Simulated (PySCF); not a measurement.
# How long does PBE0 take for C5H9FO?

C5H9FO (SMILES C=CCOC(C)F) has 16 atoms, and is taken here as neutral and with spin multiplicity 1. An NMR calculation at the PBE0/pcSseg-1 level (164 basis functions) took 15 s in PySCF, on 1 thread of an Arm Neoverse V2. Every run below took under a minute.

Neighbour distances: C–F 1.40 Å, C–O 1.37 to 1.42 Å, C–C 1.32 to 1.52 Å, C–H 1.08 to 1.11 Å. NMR calculations, run with PySCF 2.14.0 (with in-house routines). Settings: density fitting. Hardware for each run: 1 thread of an Arm Neoverse V2.
- revPBE (6-31G*, 116 functions): 15 s; mean C shielding 104.6 ppm, mean H shielding 28.51 ppm, HOMO–LUMO gap 5.64 eV
- PBE0 (pcSseg-1, 164 functions; also field gradients): 15 s; mean C shielding 90.5 ppm, mean H shielding 27.68 ppm, HOMO–LUMO gap 7.87 eV

No ratio is drawn from the two times, since the runs differ in settings.

Each time is the wall time of a single run on a shared host, where other jobs can slow it. The results hold for the settings shown, and need not be converged.
